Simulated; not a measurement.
# How long does PBE0 take for Cd5Te4I2?

Cd5Te4I2 has 11 atoms, and is taken here as neutral and with spin multiplicity 3, which need not be its ground state. A run at the PBE0-D4/def2-TZVP level (500 basis functions) finished in 18 s, on one NVIDIA H100 GPU and 2 threads of an AMD EPYC 7R13 (Zen 3). Every run below took under a minute.

Neighbour distances: Cd–I 2.69 Å, Cd–Te 2.61 to 2.91 Å, Cd–Cd 3.36 to 3.56 Å. Single points, computed with an electronic-structure code. Settings: def2-TZVP (500 functions); unrestricted; no search from other starts; density fitting; core potential. Each run used one NVIDIA H100 GPU and 2 threads of an AMD EPYC 7R13 (Zen 3).

| Method | Energy (hartree) | Wall time | Notes |
| --- | --- | --- | --- |
| PBE-D4 | −2506.75937 | 14 s | started from an earlier run |
| PBE0-D4 | −2506.81419 | 18 s |  |

No cost ratio is given, since the runs differ in settings.

The PBE0-D4 run was launched with `dft run in.yaml --threads 2 --pin off --events-out ev --progress --plain --max-ram 32768MiB --backend cuda --devices 0, --max-vram 18GiB`.

Each time is the wall time of a single run on a shared host, where other jobs can slow it. Other jobs may have used the GPU too. The program was a development build of December 2026, and later builds may differ in speed. Results belong to these settings; their convergence is not shown here.
